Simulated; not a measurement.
# Cu65O32 at 3 levels of theory: results, times and hardware

The system is a supercell of composition Cu65O32. A run at the HSE06 level (97 atoms, 1×1×1 k mesh) took 47 s, on one NVIDIA H100 GPU and 4 threads of an AMD EPYC 7R13 (Zen 3).

Cell: 97 atoms, edges of 12.159 Å, angles of 60°, 13.11 Å³ per atom. Single points with forces, run with an electronic-structure code. Settings: spin-polarised; total moment held. Each one ran with one NVIDIA H100 GPU and 4 threads of an AMD EPYC 7R13 (Zen 3).

| Method | Basis | k mesh | Gap (eV) | Largest force (eV/Å) | Net moment (μB) | Wall time |
| --- | --- | --- | --- | --- | --- | --- |
| PBE | PAW (an earlier set), 420 eV | 1×1×1 shifted | 0.04 | 0.045 | 1.00 | 6.3 s |
| r²SCAN | PAW (an earlier set), 500 eV | 1×1×1 | 0.06 | 0.090 | 1.00 | 4.0 s |
| HSE06 | PAW (an earlier set), 420 eV | 1×1×1 | 0.34 | 0.123 | 1.00 | 47 s |

No ratio to PBE is drawn for r²SCAN or HSE06, since the runs differ in settings. At one k point in this cell, the results of HSE06 may be off.

Each time is the wall time of a single run on a host shared with other jobs, which makes it rough. Other jobs may have used the GPU too. The program was a development build of December 2026, and later builds may differ in speed. With spin, its times can include a search for a lower state. Gaps lie between the cell's highest filled and lowest empty level on the k mesh. Results belong to these settings; their convergence is not shown here.
